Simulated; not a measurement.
# The cost of calculations on CH6FSi2

CH6FSi2 (SMILES C[SiH](F)[SiH2+]) has 10 atoms, and is taken here with a charge of +1 and with spin multiplicity 1. A run at the PBE0/def2-TZVPD level (217 basis functions) took 4.2 s, on 2 threads of an Arm Neoverse V1.

Neighbour distances include: Si–Si 2.40 Å, Si–F 1.61 Å, Si–C 1.89 Å, Si–H 1.46 to 1.47 Å. Single points, computed with an electronic-structure code. Each run used 2 threads of an Arm Neoverse V2.

| Method | Basis | Energy (hartree) | Wall time | Notes |
| --- | --- | --- | --- | --- |
| r²SCAN-D4 | def2-SVP (94 functions) | −719.85322 | 1.6 s | no search from other starts |
| HF | STO-3G (34 functions) | −709.96831 | 0.12 s |  |

No ratio is drawn from the two times, since the runs differ in settings.

Another geometry was used too. Neighbour distances include: Si–Si 2.33 Å, Si–F 1.64 Å, Si–C 1.86 Å, Si–H 1.49 to 1.50 Å. Single point, run with an electronic-structure code. Settings: def2-TZVPD (217 functions). PBE0 took 4.2 s on 2 threads of an Arm Neoverse V1. Result: energy −719.94459 hartree.

The PBE0/def2-TZVPD run was launched with `dft run input.yaml --threads 2 --pin off --max-ram 4350MiB --events-out events.jsonl --progress --plain --runs-dir runs`.

Times are wall-clock times, each measured once on a host shared with other jobs, which makes it rough. The times of the program are those of a development build of December 2026. Unless noted, its times include a search for a lower state from other starts. Results belong to these settings; their convergence is not shown here.
